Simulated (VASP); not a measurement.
# Timings for Ga: PBE, r²SCAN and more

The system is a crystal of composition Ga. A relaxation of cell and atoms at the r²SCAN level (3 atoms, 6×6×4 k mesh) finished in 15 min in VASP, with 1 MPI rank on an Intel Xeon 6975P-C (Granite Rapids).

Starting cell: 3 atoms, space group P3_121, edges of 3.909, 3.909 and 4.435 Å, angles of 90°, 90° and 120°, 19.56 Å³ per atom. Relaxations of cell and atoms, run with VASP 6.6.1. Settings: plane waves to 600 eV with PAW (Ga_d); a 6×6×4 k mesh; no spin polarisation.
- PBE: 6.9 min with 1 MPI rank on an Intel Xeon Platinum 8488C (Sapphire Rapids); relaxed volume 19.55 Å³/atom, no gap
- PBEsol: 3.1 min with 1 MPI rank on an Intel Xeon 6975P-C (Granite Rapids); relaxed volume 18.48 Å³/atom, no gap
- r²SCAN: 15 min with 1 MPI rank on an Intel Xeon 6975P-C (Granite Rapids); relaxed volume 18.66 Å³/atom, no gap

No ratio to PBE is drawn for r²SCAN, since the runs differ in hardware and settings. The cell relaxes to 18.66 Å³ per atom with r²SCAN, against 19.55 with PBE. The time of r²SCAN includes a first step with PBE, which took 13 s.

Each step of the r²SCAN run was launched with `mpirun -np 1 vasp_std > vasp.out`.

Each time is the wall time of a single run on a host shared with other jobs, which makes it rough. The results hold for the settings shown, and need not be converged.
